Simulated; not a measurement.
Ge2O: results and run times by method

Ge2O has 3 atoms, and is taken here with a charge of +1 and with spin multiplicity 4, which need not be its ground state. A run at the CCSD(T)/def2-TZVPP level (127 basis functions) needed 15 s, on 4 threads of an Arm Neoverse V2, building on an earlier run.

Neighbour distances: Ge–O 1.72 to 1.76 Å. Single points, run with an electronic-structure code. Settings: unrestricted; no search from other starts. Each run used 4 threads of an Arm Neoverse V2.

Method      Basis                       Energy (hartree)  Correlation energy (hartree)  Wall time  Notes
LDA         def2-TZVP (127 functions)   −4222.02169       –                             0.80 s     started from an earlier run
PBE-D4      def2-TZVP (127 functions)   −4228.17550       –                             1.5 s      started from an earlier run
r²SCAN-D4   def2-TZVP (127 functions)   −4228.80771       –                             3.8 s      started from an earlier run
HF          STO-3G (41 functions)       −4177.07816       –                             0.25 s
BHLYP-D4    def2-TZVP (127 functions)   −4228.78059       –                             3.1 s      started from an earlier run
r²SCAN0-D4  def2-TZVP (127 functions)   −4228.74674       –                             4.3 s      started from an earlier run
ωB97X-V     def2-TZVP (127 functions)   −4228.42002       –                             5.5 s      started from an earlier run
PBE-QIDH    def2-TZVP (127 functions)   −4227.57030       –                             3.0 s      19 frozen orbitals; started from an earlier run
MP2         def2-TZVP (127 functions)   −4225.89981       −0.60261                      1.5 s      19 frozen orbitals; started from an earlier run
RPA@PBE     def2-TZVP (127 functions)   −4226.17359       −1.01009                      2.2 s      19 frozen orbitals; started from an earlier run
CCSD(T)     def2-TZVPP (127 functions)  −4225.92634       −0.62914                      15 s       19 frozen orbitals; started from an earlier run

No ratio to PBE-D4/def2-TZVP is drawn for the higher levels, because of different settings or a start from an earlier run.

The CCSD(T)/def2-TZVPP run was launched with:
    dft run in.yaml --threads 4 --pin off --events-out ev --progress --plain --max-ram 3916MiB

Each time is the wall time of a single run on a host shared with other jobs, which makes it rough. The program was a development build of December 2026, and later builds may differ in speed. Results belong to these settings; their convergence is not shown here.
